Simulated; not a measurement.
# The cost of calculations on AlSi2H6OF3

AlSi2H6OF3 (SMILES [F][Al-]([F])([F])[O+]([SiH3])[SiH3]) has 13 atoms, and is taken here as neutral and with spin multiplicity 1. A run at the CCSD(T)/def2-SVP level (140 basis functions) needed 22 s, on 4 threads of an Arm Neoverse V2. Every run below took under a minute.

Neighbour distances: Al–F 1.65 to 1.66 Å, Si–O 1.71 to 1.72 Å, Al–O 1.90 Å, Si–H 1.47 to 1.49 Å. Single points, run with an electronic-structure code. Each run used 4 threads of an Arm Neoverse V2.

| Method | Basis | Energy (hartree) | Correlation energy (hartree) | HOMO–LUMO gap (eV) | Dipole (D) | Wall time | Notes |
| --- | --- | --- | --- | --- | --- | --- | --- |
| BLYP-D4 | def2-TZVPP (334 functions) | −1200.29485 | – | 6.33 | – | 3.5 s |  |
| revPBE-D4 | def2-TZVPP (334 functions) | −1200.01634 | – | 6.26 | – | 3.7 s |  |
| B97M-V | def2-TZVPP (334 functions) | −1199.97708 | – | 6.92 | – | 18 s |  |
| r²SCAN-D4 | def2-TZVPP (334 functions) | −1200.08345 | – | 7.02 | 5.22 | 9.0 s | also forces |
| BHLYP-D4 | def2-TZVPP (334 functions) | −1200.20485 | – | 11.09 | – | 7.5 s |  |
| HSE06-D4 | def2-TZVPP (334 functions) | −1199.55302 | – | 7.92 | – | 7.5 s |  |
| PBE0-D4 | def2-TZVPP (334 functions) | −1199.58908 | – | 8.70 | – | 7.0 s |  |
| B2PLYP | def2-TZVPP (334 functions) | −1199.76259 | – | – | – | 12 s | 19 frozen orbitals |
| MP2 | def2-TZVPP (334 functions) | −1198.34381 | −1.32250 | – | – | 8.0 s | 19 frozen orbitals |
| RPA@PBE | def2-TZVPP (334 functions) | −1199.02896 | −2.10847 | – | – | 12 s | 19 frozen orbitals |
| CCSD(T) | def2-SVP (140 functions) | −1197.32056 | −1.07715 | – | – | 22 s | 19 frozen orbitals |

On like hardware and at like settings, B2PLYP/def2-TZVPP took about 3.5 times as long as BLYP-D4/def2-TZVPP, MP2/def2-TZVPP about 2.3 times and RPA@PBE/def2-TZVPP about 3.5 times. No ratio to BLYP-D4/def2-TZVPP is drawn for r²SCAN-D4/def2-TZVPP or CCSD(T)/def2-SVP, since the runs differ in settings.

The CCSD(T)/def2-SVP run was launched with `dft run in.yaml --threads 4 --pin off --events-out ev --progress --plain --max-ram 11315MiB`.

Times are wall-clock times, each measured once on a shared host, where other jobs can slow it. The program was a development build of December 2026, and later builds may differ in speed. Unless noted, its times include a search for a lower state from other starts. Results belong to these settings; their convergence is not shown here.
